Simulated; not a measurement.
# The cost of calculations on C2H8GaSi

C2H8GaSi (SMILES C[SiH2][CH2][GaH]) has 12 atoms, and is taken here as neutral and with spin multiplicity 2. A run at the CCSD(T)/def2-SVP level (118 basis functions) finished in 47 s, on 2 threads of an Intel Xeon Platinum 8488C (Sapphire Rapids). Every run below took under a minute.

Neighbour distances include: Ga–C 2.00 Å, Si–C 1.88 Å, Ga–H 1.60 Å, Si–H 1.50 Å. Single points, run with an electronic-structure code. Settings: unrestricted. Hardware for each run: 2 threads of an Intel Xeon Platinum 8488C (Sapphire Rapids).

| Method | Basis | Energy (hartree) | Correlation energy (hartree) | Dipole (D) | Wall time | Notes |
| --- | --- | --- | --- | --- | --- | --- |
| PBE0 | def2-TZVPD (243 functions) | −2294.89778 | – | 0.76 | 22 s | also forces |
| MP2 | def2-TZVPP (264 functions) | −2293.28616 | −0.69289 | – | 18 s | 16 frozen orbitals |
| CCSD(T) | def2-SVP (118 functions) | −2292.80814 | −0.65487 | – | 47 s | 16 frozen orbitals |

No ratio to PBE0/def2-TZVPD is drawn for MP2/def2-TZVPP or CCSD(T)/def2-SVP, since the runs differ in settings.

The CCSD(T)/def2-SVP run was launched with `dft run input.yaml --threads 2 --pin off --max-ram 4350MiB --events-out events.jsonl --progress --plain --runs-dir runs`.

Each time is the wall time of a single run on a host shared with other jobs, which makes it rough. The program was a development build of December 2026, and later builds may differ in speed. Unless noted, its times include a search for a lower state from other starts. The results hold for the settings shown, and need not be converged.
